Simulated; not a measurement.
What PBE and HSE06 cost for NaMo32S64

The system is a supercell of composition NaMo32S64 with a charge of −1 per cell. A run at the HSE06 level (97 atoms, 1×1×1 shifted k mesh) needed 3.9 min, on one NVIDIA H100 GPU and 4 threads of an AMD EPYC 7R13 (Zen 3), building on an earlier run.

Cell: 97 atoms, edges of 12.489, 12.489 and 12.083 Å, angles of 90°, 90° and 120°, 16.83 Å³ per atom. Single points with forces, run with an electronic-structure code. Settings: spin-polarised; total moment held. Each one ran with one NVIDIA H100 GPU and 4 threads of an AMD EPYC 7R13 (Zen 3).

Method  Basis                         k mesh         Gap (eV)  Largest force (eV/Å)  Net moment (μB)  Wall time  Notes
PBE     PAW (an earlier set), 420 eV  2×2×2 shifted  none      0.070                 2.00             39 s       started from an earlier run; also populations, field gradients and analysis of states
r²SCAN  PAW (an earlier set), 500 eV  1×1×1 shifted  none      0.238                 2.00             11 s
HSE06   PAW (an earlier set), 420 eV  1×1×1 shifted  –         0.575                 –                3.9 min    started from an earlier run; also populations, field gradients and analysis of states

No ratio to PBE is drawn for r²SCAN or HSE06, since the runs differ in settings. At one k point in this cell, the results of HSE06 may be off.

Each time is the wall time of a single run on a host shared with other jobs, which makes it rough. Other jobs may have used the GPU too. The program was a development build of December 2026, and later builds may differ in speed. With spin, its times can include a search for a lower state. The 1×1×1 mesh is coarse, and a denser one would cost more. Results belong to these settings; their convergence is not shown here.
